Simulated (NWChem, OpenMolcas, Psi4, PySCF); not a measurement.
# What PBE and MP3 cost for C2H4O2

C2H4O2 (SMILES COC=O) has 8 atoms, and is taken here as neutral and with spin multiplicity 3, which need not be its ground state. A run at the MP3/6-311+G** level (112 basis functions) needed 75 s in Psi4, on 1 thread of an Intel Xeon at 2.5 GHz (Skylake/Cascade Lake).

Neighbour distances: C–O 1.20 to 1.43 Å, C–H 1.09 to 1.10 Å. Single points, run with Psi4 1.11. Settings: 6-311+G** (112 functions); unrestricted.

| Method | Energy (hartree) | Correlation energy (hartree) | Dipole (D) | Wall time | Hardware | Notes |
| --- | --- | --- | --- | --- | --- | --- |
| PBE | −228.67656 | – | 1.26 | 71 s | 1 thread, Intel Xeon Platinum 8259CL (Cascade Lake) |  |
| M06-L | −228.90044 | – | 1.09 | 2.4 min | 1 thread, Intel Xeon Platinum 8375C (Ice Lake) |  |
| r²SCAN | −228.81896 | – | 1.12 | 2.1 min | 1 thread, Intel Xeon at 2.7 GHz |  |
| HF | −227.69094 | – | 1.01 | 16 s | 1 thread, Intel Xeon Platinum 8259CL (Cascade Lake) | also forces |
| B3LYP | −228.94110 | – | 1.11 | 56 s | 1 thread, Intel Xeon Platinum 8375C (Ice Lake) |  |
| BHLYP | −228.81665 | – | 1.04 | 61 s | 1 thread, Intel Xeon Platinum 8375C (Ice Lake) |  |
| PBE0 | −228.68210 | – | 1.08 | 59 s | 1 thread, Intel Xeon Platinum 8375C (Ice Lake) |  |
| DSD-PBEP86 | −228.49965 | – | – | 92 s | 1 thread, Intel Xeon at 2.5 GHz (Skylake/Cascade Lake) | 4 frozen orbitals; density fitting for correlation |
| MP2 | −228.31595 | −0.62501 | – | 18 s | 1 thread, Intel Xeon Platinum 8259CL (Cascade Lake) | 4 frozen orbitals |
| MP3 | −228.34331 | −0.65238 | – | 75 s | 1 thread, Intel Xeon at 2.5 GHz (Skylake/Cascade Lake) | 4 frozen orbitals |

On like hardware and at like settings, BHLYP took about 0.43 times as long as M06-L. A ratio under one can come from fewer iterations or a quieter host. No ratio to M06-L is drawn for the other higher levels, since the runs differ in hardware or settings.

The geometry is the same as above. Single points, run with PySCF 2.14.0. Settings: 6-311+G** (112 functions); unrestricted. Hardware for each run: 1 thread of an Arm Neoverse V1.

| Method | Energy (hartree) | Dipole (D) | Notes |
| --- | --- | --- | --- |
| PBE | −228.67656 | 1.26 |  |
| r²SCAN | −228.81896 | 1.12 |  |
| B3LYP | −228.94110 | 1.11 |  |
| B2PLYP | −228.69928 | – | 4 frozen orbitals |

The geometry is the same as above. Single points, computed with NWChem 7.3.0. Settings: 6-311+G** (112 functions); unrestricted.

| Method | Energy (hartree) | Correlation energy (hartree) | Dipole (D) | Hardware | Notes |
| --- | --- | --- | --- | --- | --- |
| PBE | −228.67656 | – | 1.26 | 1 thread, Intel Xeon Platinum 8488C (Sapphire Rapids) |  |
| r²SCAN | −228.81897 | – | 1.12 | 1 thread, Intel Xeon Platinum 8559C (Emerald Rapids) |  |
| M06-2X | −228.80355 | – | 2.78 | 1 thread, Intel Xeon Platinum 8488C (Sapphire Rapids) |  |
| B2PLYP | −228.69928 | – | – | 1 thread, Intel Xeon Platinum 8488C (Sapphire Rapids) | 4 frozen orbitals |
| MP2 | −228.31595 | −0.62501 | – | 1 thread, Intel Xeon Platinum 8488C (Sapphire Rapids) | 4 frozen orbitals |

The geometry is the same as above. Single points, run with OpenMolcas 26.06. Settings: 6-311+G** (112 functions); unrestricted. Hardware for each run: 1 thread of an Arm Neoverse V1.

| Method | Energy (hartree) | Dipole (D) |
| --- | --- | --- |
| PBE | −228.67656 | 1.26 |
| r²SCAN | −228.81895 | 1.12 |
| HF | −227.69094 | 1.01 |
| B3LYP | −228.94110 | 1.11 |

The MP3 run was launched with `python run.py`.

Each time is the wall time of a single run on a shared host, where other jobs can slow it. The results hold for the settings shown, and need not be converged.
